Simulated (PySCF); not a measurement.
# The cost of calculations on C10H22O

C10H22O (SMILES CCC(C)CCCC(C)OC) has 33 atoms, and is taken here as neutral and with spin multiplicity 1. An NMR calculation at the PBE0/6-31G* level (198 basis functions) took 53 s in PySCF, on 1 thread of an Arm Neoverse V2. Every run below took under a minute.

Neighbour distances: C–O 1.40 to 1.42 Å, C–C 1.52 to 1.54 Å, C–H 1.09 to 1.10 Å. NMR calculation with field gradients, computed with PySCF 2.14.0 (with in-house routines). Settings: 6-31G* (198 functions); density fitting. PBE0 took 53 s on 1 thread of an Arm Neoverse V2. Result: mean C shielding 159.9 ppm, mean H shielding 30.72 ppm, HOMO–LUMO gap 9.70 eV.

Another geometry was used too. Neighbour distances: C–O 1.41 to 1.42 Å, C–C 1.53 to 1.54 Å, C–H 1.09 to 1.11 Å. Single point, run with PySCF 2.14.0 (with in-house routines). Settings: 6-31G* (198 functions); density fitting. BHandHLYP took 23 s on 1 thread of an Arm Neoverse V2. Result: energy −469.22736 hartree, HOMO–LUMO gap 12.07 eV, dipole 1.19 D.

Each time is the wall time of a single run on a host shared with other jobs, which makes it rough. The results hold for the settings shown, and need not be converged.
